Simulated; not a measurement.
# The cost of calculations on C6H6OSi

C6H6OSi (SMILES C#C[SiH]1C=CC=C1O) has 14 atoms, and is taken here as neutral and with spin multiplicity 1. A run at the r²SCAN-D4/def2-SVP level (146 basis functions) finished in 4.8 s, on 2 threads of an Arm Neoverse V1. Every run below took under ten seconds.

Neighbour distances include: Si–C 1.85 to 1.91 Å, C–O 1.35 Å, C–C 1.20 to 1.45 Å, Si–H 1.46 Å. Single points, run with an electronic-structure code. Hardware for each run: 2 threads of an Arm Neoverse V1.

| Method | Basis | Energy (hartree) | HOMO–LUMO gap (eV) | Wall time | Notes |
| --- | --- | --- | --- | --- | --- |
| r²SCAN-D4 | def2-SVP (146 functions) | −596.33913 | 3.11 | 4.8 s | no search from other starts |
| HF | STO-3G (50 functions) | −587.24514 | – | 0.36 s |  |

No cost ratio is given, since the runs differ in settings.

The r²SCAN-D4/def2-SVP run was launched with `dft run input.yaml --threads 2 --pin off --max-ram 5220MiB --events-out events.jsonl --progress --plain --runs-dir runs`.

Times are wall-clock times, each measured once on a host shared with other jobs, which makes it rough. The times of the program are those of a development build of December 2026. Unless noted, its times include a search for a lower state from other starts. The results hold for the settings shown, and need not be converged.
